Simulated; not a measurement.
# What PBE and PBE0 cost for Cd14H34S14

Cd14H34S14 has 62 atoms, and is taken here with a charge of +1 and with spin multiplicity 2. A run at the PBE0-D4/def2-TZVP level (1282 basis functions) needed 95 s, on one NVIDIA H100 GPU and 11 threads of an AMD EPYC 7R13 (Zen 3). Every run below took under five minutes.

Neighbour distances include: Cd–Cd 3.11 to 3.16 Å, Cd–S 2.48 to 3.06 Å, Cd–H 1.68 to 2.11 Å, S–H 1.36 to 1.44 Å. No bond of normal length joins Cd14H30S14, H2 and H2, which come within 2.27 Å. Single points, run with an electronic-structure code. Settings: def2-TZVP (1282 functions); unrestricted; no search from other starts; density fitting; core potential. Each run used one NVIDIA H100 GPU and 11 threads of an AMD EPYC 7R13 (Zen 3).
- PBE-D4 (started from an earlier run): 20 s; energy −7941.88947 hartree
- PBE0-D4: 95 s; energy −7942.21349 hartree
- r²SCAN0-D4 (started from an earlier run): 57 s; energy −7944.07999 hartree

No ratio to PBE-D4 is drawn for PBE0-D4 or r²SCAN0-D4, because of different settings or a start from an earlier run.

The PBE0-D4 run was launched with `dft run in.yaml --threads 11 --pin off --events-out ev --progress --plain --max-ram 174080MiB --backend cuda --devices 0, --max-vram 75GiB`.

Each time is the wall time of a single run on a shared host, where other jobs can slow it. The times of the program are those of a development build of December 2026. Results belong to these settings; their convergence is not shown here.
